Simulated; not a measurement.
What r²SCAN and CCSD(T) cost for SiN2H3

SiN2H3 (SMILES N1[NH2+][Si]1) has 6 atoms, and is taken here with a charge of +1 and with spin multiplicity 1. A run at the CCSD(T)/def2-TZVPP level (146 basis functions) finished in 35 s, on 1 thread of an Intel Xeon at 2.5 GHz (Skylake/Cascade Lake). Every run below took under a minute.

Neighbour distances: Si–N 1.69 to 2.02 Å, N–N 1.42 Å, N–H 1.02 to 1.03 Å. Single points, computed with an electronic-structure code. Each one ran with 1 thread of an Intel Xeon at 2.5 GHz (Skylake/Cascade Lake).

Method   Basis                       Energy (hartree)  Correlation energy (hartree)  HOMO–LUMO gap (eV)  Wall time  Notes
PBE0     def2-TZVPD (144 functions)  −400.30137        –                             6.74                9.0 s      also forces
CCSD(T)  def2-TZVPP (146 functions)  −399.89301        −0.54661                      –                   35 s       7 frozen orbitals

No ratio is drawn from the two times, since the runs differ in settings.

Another geometry was used too. Neighbour distances: Si–N 1.68 to 2.10 Å, N–N 1.43 Å, N–H 1.01 to 1.02 Å. Single point, computed with an electronic-structure code. Settings: def2-SVP (61 functions); no search from other starts. r²SCAN-D4 took 3.6 s on 1 thread of an Intel Xeon at 2.5 GHz (Skylake/Cascade Lake). Result: energy −400.22390 hartree, HOMO–LUMO gap 5.11 eV.

A busy host probably lengthened the run of r²SCAN-D4.

The CCSD(T)/def2-TZVPP run was launched with:
    dft run input.yaml --threads 1 --pin off --max-ram 2610MiB --events-out events.jsonl --progress --plain --runs-dir runs

Each time is the wall time of a single run on a host shared with other jobs, which makes it rough. The program was a development build of December 2026, and later builds may differ in speed. Unless noted, its times include a search for a lower state from other starts. The results hold for the settings shown, and need not be converged.
